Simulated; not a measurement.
CaO2 at 10 levels of theory: results, times and hardware

CaO2 has 3 atoms, and is taken here with a charge of −1 and with spin multiplicity 2. A run at the RPA@PBE/def2-TZVPD level (116 basis functions) finished in 1.6 s, on 4 threads of an Arm Neoverse V1, building on an earlier run. Every run below took under ten seconds.

Neighbour distances: Ca–O 1.98 Å. Single points, run with an electronic-structure code. Settings: unrestricted. Each one ran with 4 threads of an Arm Neoverse V1.

Method     Basis                       Energy (hartree)  Correlation energy (hartree)  Wall time  Notes
PBE-D4     def2-TZVPD (116 functions)  −827.73533        –                             1.1 s      no search from other starts; started from an earlier run
revPBE-D4  def2-TZVPD (116 functions)  −827.96238        –                             1.1 s      no search from other starts; started from an earlier run
B97M-V     def2-TZVPD (116 functions)  −827.86654        –                             4.3 s      no search from other starts; started from an earlier run
r²SCAN-D4  def2-TZVPD (116 functions)  −827.98704        –                             2.9 s      no search from other starts; started from an earlier run
HF         STO-3G (23 functions)       −817.27672        –                             0.20 s     no search from other starts
BHLYP-D4   def2-TZVPD (116 functions)  −827.99297        –                             4.2 s      no search from other starts; started from an earlier run
PBE0-D4    def2-TZVPD (116 functions)  −827.74069        –                             2.8 s      started from an earlier run; also forces
PBE-QIDH   def2-TZVPD (116 functions)  −827.59506        –                             3.4 s      7 frozen orbitals; no search from other starts; started from an earlier run
MP2        def2-TZVPD (116 functions)  −827.10760        −0.60369                      3.6 s      7 frozen orbitals; no search from other starts; started from an earlier run
RPA@PBE    def2-TZVPD (116 functions)  −827.51606        −1.12941                      1.6 s      7 frozen orbitals; no search from other starts; started from an earlier run

No ratio to PBE-D4/def2-TZVPD is drawn for the higher levels, because of different settings or a start from an earlier run. The highest filled level lies above zero in at least one run, where the extra charge is then held only by the finite basis. ⟨S²⟩ of the unrestricted determinant reaches 1.78, against 0.75 for a pure spin state.

The RPA@PBE/def2-TZVPD run was launched with:
    dft run in.yaml --threads 4 --pin off --events-out ev --progress --plain --max-ram 3916MiB

Each time is the wall time of a single run on a shared host, where other jobs can slow it. The times of the program are those of a development build of December 2026. Unless noted, its times include a search for a lower state from other starts. Results belong to these settings; their convergence is not shown here.
